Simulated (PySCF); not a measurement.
# C6H12N2 at 3 levels of theory: results, times and hardware

C6H12N2 (SMILES [H]N=CC1(N(C)C)CC1) has 20 atoms, and is taken here as neutral and with spin multiplicity 1. An NMR calculation at the B3LYP/pcSseg-1 level (196 basis functions) finished in 30 s in PySCF, on 1 thread of an Arm Neoverse V1.

Neighbour distances: C–N 1.26 to 1.45 Å, C–C 1.47 to 1.52 Å, N–H 1.02 Å, C–H 1.08 to 1.10 Å. NMR calculations, computed with PySCF 2.14.0 (with in-house routines). Settings: density fitting. Each run used 1 thread of an Arm Neoverse V1.
- KT2 (6-31G*, 136 functions; continuum solvent, tetrahydrofuran): 17 s; mean C shielding 138.5 ppm, mean H shielding 29.04 ppm, HOMO–LUMO gap 3.84 eV
- B3LYP (pcSseg-1, 196 functions; also field gradients): 30 s; mean C shielding 118.9 ppm, mean H shielding 28.53 ppm, HOMO–LUMO gap 5.60 eV
- PBE0 (pcSseg-1, 196 functions; also field gradients and fields on a grid): 38 s; mean C shielding 124.6 ppm, mean H shielding 28.41 ppm, HOMO–LUMO gap 6.06 eV

No ratio to KT2/6-31G* is drawn for B3LYP/pcSseg-1 or PBE0/pcSseg-1, since the runs differ in settings.

Each time is the wall time of a single run on a shared host, where other jobs can slow it. Results belong to these settings; their convergence is not shown here.
